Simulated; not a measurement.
# Timings for GeSi3NH11: r²SCAN, CCSD(T) and more

GeSi3NH11 (SMILES [SiH3][SiH2]N[SiH2][GeH3]) has 16 atoms, and is taken here as neutral and with spin multiplicity 1. A run at the CCSD(T)/def2-SVP level (155 basis functions) needed 2.4 min, on 2 threads of an AMD EPYC (Zen 3). Every run below took under five minutes.

Neighbour distances include: Ge–Si 2.40 Å, Si–Si 2.36 Å, Si–N 1.75 Å, Ge–H 1.54 to 1.55 Å. Single points, run with an electronic-structure code. Each run used 2 threads of an AMD EPYC (Zen 3).

| Method | Basis | Energy (hartree) | Correlation energy (hartree) | Wall time | Notes |
| --- | --- | --- | --- | --- | --- |
| MP2 | def2-TZVPP (359 functions) | −3003.97197 | −0.85669 | 58 s | 25 frozen orbitals |
| CCSD(T) | def2-SVP (155 functions) | −3003.28025 | −0.80931 | 2.4 min | 25 frozen orbitals |

No ratio is drawn from the two times, since the runs differ in settings.

Another geometry was used too. Neighbour distances include: Ge–Si 2.32 Å, Si–Si 2.31 Å, Si–N 1.73 to 1.74 Å, Ge–H 1.50 Å. Single point, run with an electronic-structure code. Settings: def2-SVP (155 functions); no search from other starts. r²SCAN-D4 took 11 s on 2 threads of an AMD EPYC (Zen 3). Result: energy −3006.17091 hartree, HOMO–LUMO gap 5.18 eV.

The CCSD(T)/def2-SVP run was launched with `dft run input.yaml --threads 2 --pin off --max-ram 5220MiB --events-out events.jsonl --progress --plain --runs-dir runs`.

Times are wall-clock times, each measured once on a host shared with other jobs, which makes it rough. The times of the program are those of a development build of December 2026. Unless noted, its times include a search for a lower state from other starts. Results belong to these settings; their convergence is not shown here.
